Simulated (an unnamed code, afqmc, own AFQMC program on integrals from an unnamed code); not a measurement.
# The cost of calculations on BSi

BSi has 2 atoms, and is taken here as neutral and with spin multiplicity 2. A run at the full CI/cc-pVDZ level (32 basis functions) took 4.1 min in the unnamed code, on 1 thread of an Arm Neoverse V1.

Neighbour distances: B–Si 1.92 Å. The geometry need not be a minimum. Single points, run with the unnamed code.

| Method | Basis | Energy (hartree) | Correlation energy (hartree) | Wall time | Hardware | Notes |
| --- | --- | --- | --- | --- | --- | --- |
| PBE | cc-pVTZ (64 functions) | −313.96148 | – | 10 s | 1 thread, Arm Neoverse V1 | unrestricted |
| r²SCAN | cc-pVTZ (64 functions) | −314.10822 | – | 20 s | 1 thread, Arm Neoverse V1 | unrestricted |
| HF | cc-pVTZ (64 functions) | −313.46059 | – | 4.2 s | 1 thread, Arm Neoverse V1 | unrestricted |
| B3LYP | cc-pVTZ (64 functions) | −314.16989 | – | 8.5 s | 1 thread, Arm Neoverse V1 | unrestricted |
| PBE0 | cc-pVTZ (64 functions) | −313.99016 | – | 8.5 s | 1 thread, Arm Neoverse V1 | unrestricted |
| ωB97M-V | cc-pVTZ (64 functions) | −314.11062 | – | 32 s | 1 thread, Arm Neoverse V1 | unrestricted |
| B2PLYP | cc-pVTZ (64 functions) | −313.99873 | – | 7.5 s | 1 thread, Arm Neoverse V1 | 6 frozen orbitals; unrestricted |
| MP2 | cc-pVDZ (32 functions) | −313.54964 | −0.10200 | 1.5 s | 1 thread, Arm Neoverse V1 | 6 frozen orbitals; unrestricted; also forces |
| RPA@PBE | cc-pVTZ (64 functions) | −313.73711 | −0.29592 | 15 s | 1 thread, Arm Neoverse V1 | 6 frozen orbitals; unrestricted |
| SC-NEVPT2(3,5) | 6-31G (22 functions) | −313.44898 | – | 0.84 s | 1 thread, AMD EPYC 7B13 (Zen 3) | frozen core; restricted open-shell |
| CCSD(T) | def2-SVP (32 functions) | −313.45462 | −0.20062 | 0.81 s | 1 thread, Arm Neoverse V1 | 6 frozen orbitals; restricted open-shell; no search from other starts |
| CCSDT(Q) | def2-SVP (32 functions) | −313.45817 | −0.20418 | 4.6 s | 1 thread, Intel Xeon Platinum 8175M (Skylake) | 6 frozen orbitals; restricted open-shell; no search from other starts |
| full CI | 6-31G (22 functions) | −313.48467 | – | 7.5 s | 1 × NVIDIA H100 + 1 thread, AMD EPYC 7R13 (Zen 3) | 6 frozen orbitals; restricted open-shell |
| full CI | cc-pVDZ (32 functions) | −313.58238 | – | 4.1 min | 1 thread, Arm Neoverse V1 | 6 frozen orbitals; restricted open-shell |

No ratio to PBE/cc-pVTZ is drawn for the higher levels, because of different hardware or settings or searches for a lower state. ⟨S²⟩ of the unrestricted determinant reaches 1.81, against 0.75 for a pure spin state. CCSDT(Q)/def2-SVP lies 3.55 millihartree below CCSD(T)/def2-SVP. The T1 diagnostic reaches 0.053, so coupled cluster is less dependable here than usual.

Another geometry was used too. Neighbour distances: B–Si 2.29 Å. The geometry need not be a minimum. Single point, run with afqmc (an in-house AFQMC program). Settings: 6-31G (22 functions); restricted open-shell; 7 correlated electrons; integrals made beforehand. AFQMC/HF (phaseless, with the HF trial state; statistical error 0.72 millihartree) result: energy −313.45568 hartree.

The full CI/cc-pVDZ run was launched with `dft run in.yaml --threads 1 --pin off --events-out ev --progress --plain --max-ram 2393MiB`.

Each time is the wall time of a single run on a host shared with other jobs, which makes it rough. Other jobs may have used the GPU too. The unnamed code was a development build of December 2026, and later builds may differ in speed. Unless noted, its times include a search for a lower state from other starts. Results belong to these settings; their convergence is not shown here.
